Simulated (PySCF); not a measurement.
BiH4S4: results and run times by method

BiH4S4 has 9 atoms, and is taken here with a charge of +1 and with spin multiplicity 1. A run at the CAM-B3LYP level (118 basis functions) needed 9.8 s in PySCF, on 2 threads of an Intel Xeon 6975P-C (Granite Rapids), building on an earlier run. Every run below took under a minute.

Neighbour distances: Bi–S 2.52 Å, S–H 1.37 Å. Single points with forces, computed with PySCF 2.14.0. Settings: Bi def2-SVP with ECP60, S def2-SVP, H def2-SVP (118 functions); density fitting; started from an earlier run. Each run used 2 threads of an Intel Xeon 6975P-C (Granite Rapids).

Method     Energy (hartree)  HOMO–LUMO gap (eV)  Wall time
BLYP       −1809.01994       1.29                6.4 s
BP86       −1809.39170       1.29                6.7 s
M06-L      −1809.20164       1.54                12 s
CAM-B3LYP  −1809.04459       5.43                9.8 s

No ratio to BLYP is drawn for M06-L or CAM-B3LYP, because of a start from an earlier run.

The CAM-B3LYP run was launched with:
    OMP_NUM_THREADS=2 python run.py

Each time is the wall time of a single run on a shared host, where other jobs can slow it. Results belong to these settings; their convergence is not shown here.
